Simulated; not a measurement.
How long does CCSD(T) take for CH6AlNOS?

CH6AlNOS (SMILES C[O][Al]([NH2])[SH]) has 11 atoms, and is taken here as neutral and with spin multiplicity 1. A run at the CCSD(T)/def2-TZVPP level (261 basis functions) needed 2.7 min, on 4 threads of an Arm Neoverse V1. Every run below took under five minutes.

Neighbour distances include: Al–S 2.19 Å, Al–O 1.68 Å, Al–N 1.76 Å, C–O 1.39 Å. Single points, run with an electronic-structure code. Each run used 4 threads of an Arm Neoverse V1.

Method        Basis                        Energy (hartree)  Correlation energy (hartree)  HOMO–LUMO gap (eV)  Dipole (D)  Wall time  Notes
LDA           def2-TZVPP (261 functions)   −808.74018        –                             4.92                –           1.4 s
revPBE-D4     def2-TZVPP (261 functions)   −812.37776        –                             5.06                –           2.4 s
B97M-V        def2-TZVPP (261 functions)   −812.35052        –                             5.53                –           9.0 s
r²SCAN-D4     def2-TZVPP (261 functions)   −812.39921        –                             5.78                1.01        5.0 s      also forces
HF            aug-cc-pVTZ (376 functions)  −810.36107        –                             –                   1.03        9.0 s      also forces
CAM-B3LYP-D4  def2-TZVPP (261 functions)   −812.49784        –                             9.40                –           3.7 s
HSE06-D4      def2-TZVPP (261 functions)   −812.07712        –                             6.41                –           3.7 s
PBE0-D4       def2-TZVPP (261 functions)   −812.09974        –                             7.18                –           3.4 s
PBE-QIDH      def2-TZVPP (261 functions)   −811.90003        –                             –                   –           6.0 s      13 frozen orbitals
MP2           def2-QZVPP (491 functions)   −811.33051        −0.94540                      –                   –           22 s       13 frozen orbitals
RPA@PBE       def2-TZVPP (261 functions)   −811.73174        −1.43139                      –                   –           5.5 s      13 frozen orbitals
CCSD(T)       def2-TZVPP (261 functions)   −811.31389        −0.95601                      –                   –           2.7 min    13 frozen orbitals

At the same numerical settings on the same kind of machine, PBE-QIDH/def2-TZVPP took about 4.1 times as long as LDA/def2-TZVPP, RPA@PBE/def2-TZVPP about 3.8 times and CCSD(T)/def2-TZVPP about 110 times. No ratio to LDA/def2-TZVPP is drawn for r²SCAN-D4/def2-TZVPP or MP2/def2-QZVPP, since the runs differ in settings.

The CCSD(T)/def2-TZVPP run was launched with:
    dft run in.yaml --threads 4 --pin off --events-out ev --progress --plain --max-ram 10444MiB

Times are wall-clock times, each measured once on a host shared with other jobs, which makes it rough. The program was a development build of December 2026, and later builds may differ in speed. Unless noted, its times include a search for a lower state from other starts. Results belong to these settings; their convergence is not shown here.
